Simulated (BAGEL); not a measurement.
# What HF and B3LYP cost for CH6GaP

CH6GaP (SMILES [CH3][GaH][PH2]) has 9 atoms, and is taken here as neutral and with spin multiplicity 1. A run at the B3LYP/def2-SVP level (94 basis functions) finished in 14 s in BAGEL, on 1 thread of an AMD EPYC 9R14 (Zen 4). Every run below took under a minute.

Neighbour distances include: Ga–P 2.35 Å, Ga–C 2.05 Å, Ga–H 1.61 Å, P–H 1.40 Å. Single points, computed with BAGEL 1.2.2. Settings: def2-SVP (94 functions); density fitting with qzvpp-jkfit. Hardware for each run: 1 thread of an AMD EPYC 9R14 (Zen 4).

| Method | Energy (hartree) | HOMO–LUMO gap (eV) | Dipole (D) | Wall time |
| --- | --- | --- | --- | --- |
| HF | −2304.95663 | 10.85 | 1.28 | 2.2 s |
| B3LYP | −2307.60220 | 5.12 | 1.26 | 14 s |
| PBE0 | −2307.09424 | 5.62 | 1.39 | 13 s |

No ratio to HF is drawn for B3LYP or PBE0, because of a very short run.

The B3LYP run was launched with `BAGEL_NUM_THREADS=1 BAGEL input.json > input.out`.

Each time is the wall time of a single run on a shared host, where other jobs can slow it. Results belong to these settings; their convergence is not shown here.
